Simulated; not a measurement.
# The cost of calculations on Si3H6Cl

Si3H6Cl has 10 atoms, and is taken here with a charge of +1 and with spin multiplicity 1. A run at the r²SCAN-D4/def2-SVP level (102 basis functions) finished in 1.9 s, on 2 threads of an Intel Xeon Platinum 8375C (Ice Lake). Every run below took under ten seconds.

Neighbour distances: Si–Cl 2.09 to 2.60 Å, Si–Si 2.19 Å, Si–H 1.45 to 1.48 Å. No bond of normal length joins Si3H4Cl, H and H, which come within 0.79 Å. Single points, computed with an electronic-structure code. Hardware for each run: 2 threads of an Intel Xeon Platinum 8375C (Ice Lake).

| Method | Basis | Energy (hartree) | HOMO–LUMO gap (eV) | Wall time | Notes |
| --- | --- | --- | --- | --- | --- |
| r²SCAN-D4 | def2-SVP (102 functions) | −1331.33993 | 0.43 | 1.9 s | no search from other starts |
| HF | STO-3G (42 functions) | −1314.56222 | – | 0.32 s |  |

No cost ratio is given, since the runs differ in settings.

The r²SCAN-D4/def2-SVP run was launched with `dft run input.yaml --threads 2 --pin off --max-ram 4350MiB --events-out events.jsonl --progress --plain --runs-dir runs`.

Each time is the wall time of a single run on a shared host, where other jobs can slow it. The program was a development build of December 2026, and later builds may differ in speed. Unless noted, its times include a search for a lower state from other starts. Results belong to these settings; their convergence is not shown here.
